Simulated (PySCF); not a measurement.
# What HCTH407 and PBE0 cost for C5H3F3O2

C5H3F3O2 (SMILES O=C1OCC1C(F)=C(F)F) has 13 atoms, and is taken here as neutral and with spin multiplicity 1. A TDDFT calculation at the PBE0/def2-SVPD level (239 basis functions) took 46 s in PySCF, on 1 thread of an Arm Neoverse V1. Every run below took under a minute.

Neighbour distances: C–F 1.32 to 1.35 Å, C–O 1.18 to 1.44 Å, C–C 1.33 to 1.55 Å, C–H 1.09 Å. TDDFT calculations with polarisability, run with PySCF 2.14.0 (with in-house routines). Settings: def2-SVPD (239 functions); density fitting. Each one ran with 1 thread of an Arm Neoverse V1.

| Method | Lowest singlet excitation (eV) | HOMO–LUMO gap (eV) | Wall time | Notes |
| --- | --- | --- | --- | --- |
| HCTH407 | 5.00 | 4.82 | 47 s | 3 singlets; Tamm–Dancoff |
| PBE0 | 5.69 | 7.18 | 46 s | 6 singlets and 2 triplets |

No ratio is drawn from the two times, since the runs differ in settings.

Each time is the wall time of a single run on a host shared with other jobs, which makes it rough. The results hold for the settings shown, and need not be converged.
